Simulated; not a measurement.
# CaSi17N24 at 3 levels of theory: results, times and hardware

The system is a supercell of composition CaSi17N24 with a charge of −1 per cell. A run at the HSE06 level (42 atoms, 1×1×1 shifted k mesh) finished in 82 s, on 8 threads of an Arm Neoverse V1, building on an earlier run. Every run below took under five minutes.

Cell: 42 atoms, edges of 7.663, 7.663 and 8.778 Å, angles of 90°, 90° and 120°, 10.63 Å³ per atom. Single points with forces, run with an electronic-structure code. Settings: a 1×1×1 shifted k mesh; spin-polarised; total moment held. Hardware for each run: 8 threads of an Arm Neoverse V1.
- PBE (plane waves to 420 eV with PAW (an earlier set); started from an earlier run): 3.1 s; gap 0.48 eV, largest force 0.024 eV/Å, net moment 1.00 μB
- r²SCAN (plane waves to 500 eV with PAW (an earlier set)): 17 s; gap 0.74 eV, largest force 0.378 eV/Å, net moment 1.00 μB
- HSE06 (plane waves to 420 eV with PAW (an earlier set); started from an earlier run; also populations, field gradients and analysis of states): 82 s; gap 1.53 eV, largest force 0.689 eV/Å, net moment 1.00 μB

No ratio to PBE is drawn for r²SCAN or HSE06, since the runs differ in settings. The gap is 1.05 eV wider with HSE06 than with PBE. At one k point in this cell, the results of HSE06 may be off.

The HSE06 run was launched with `dft run input.yaml --threads 8 --pin off --max-ram 18841MiB --backend cpu --events-out ev --progress --plain --runs-dir out`.

Each time is the wall time of a single run on a host shared with other jobs, which makes it rough. The times of the program are those of a development build of December 2026. With spin, its times can include a search for a lower state. Gaps lie between the cell's highest filled and lowest empty level on the k mesh. The 1×1×1 mesh is coarse, and a denser one would cost more. The results hold for the settings shown, and need not be converged.
